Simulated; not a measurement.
# The cost of calculations on CH3LiS2

CH3LiS2 has 7 atoms, and is taken here as neutral and with spin multiplicity 1. A run at the r²SCAN-D4/def2-SVP level (74 basis functions) needed 2.1 s, on 1 thread of an Intel Xeon Platinum 8259CL (Cascade Lake). Every run below took under ten seconds.

Neighbour distances include: C–S 1.62 to 1.72 Å, Li–S 2.45 to 2.48 Å, Li–C 2.30 Å, S–H 1.34 Å. Single points, computed with an electronic-structure code. Hardware for each run: 1 thread of an Intel Xeon Platinum 8259CL (Cascade Lake).

| Method | Basis | Energy (hartree) | Wall time | Notes |
| --- | --- | --- | --- | --- |
| r²SCAN-D4 | def2-SVP (74 functions) | −843.38112 | 2.1 s | no search from other starts |
| HF | STO-3G (31 functions) | −832.80704 | 0.30 s |  |

No cost ratio is given, since the runs differ in settings.

The r²SCAN-D4/def2-SVP run was launched with `dft run input.yaml --threads 1 --pin off --max-ram 2610MiB --events-out events.jsonl --progress --plain --runs-dir runs`.

Times are wall-clock times, each measured once on a shared host, where other jobs can slow it. The times of the program are those of a development build of December 2026. Unless noted, its times include a search for a lower state from other starts. The results hold for the settings shown, and need not be converged.
